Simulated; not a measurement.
# How long does CCSD(T) take for C6H3F2N?

C6H3F2N (SMILES N#CC(F)=C1CC=C1F) has 12 atoms, and is taken here as neutral and with spin multiplicity 1. A run at the CCSD(T)/def2-SVP level (141 basis functions) took 37 s, on 4 threads of an Arm Neoverse V2. Every run below took under a minute.

Neighbour distances: C–F 1.32 to 1.34 Å, C–N 1.16 Å, C–C 1.34 to 1.54 Å, C–H 1.09 to 1.10 Å. Single points, computed with an electronic-structure code. Hardware for each run: 4 threads of an Arm Neoverse V2.

| Method | Basis | Energy (hartree) | Correlation energy (hartree) | Wall time | Notes |
| --- | --- | --- | --- | --- | --- |
| MP2 | def2-TZVPP (321 functions) | −483.96366 | −1.60170 | 10 s | 9 frozen orbitals |
| CCSD(T) | def2-SVP (141 functions) | −483.15997 | −1.36940 | 37 s | 9 frozen orbitals |

No cost ratio is given, since the runs differ in settings.

Another geometry was used too. Neighbour distances: C–F 1.33 to 1.34 Å, C–N 1.15 Å, C–C 1.34 to 1.52 Å, C–H 1.07 to 1.09 Å. Single point, run with an electronic-structure code. Settings: def2-SVP (141 functions); no search from other starts. r²SCAN-D4 took 1.8 s on 4 threads of an Arm Neoverse V2. Result: energy −484.15436 hartree.

The CCSD(T)/def2-SVP run was launched with `dft run input.yaml --threads 4 --pin off --max-ram 7830MiB --events-out events.jsonl --progress --plain --runs-dir runs`.

Times are wall-clock times, each measured once on a host shared with other jobs, which makes it rough. The times of the program are those of a development build of December 2026. Unless noted, its times include a search for a lower state from other starts. Results belong to these settings; their convergence is not shown here.
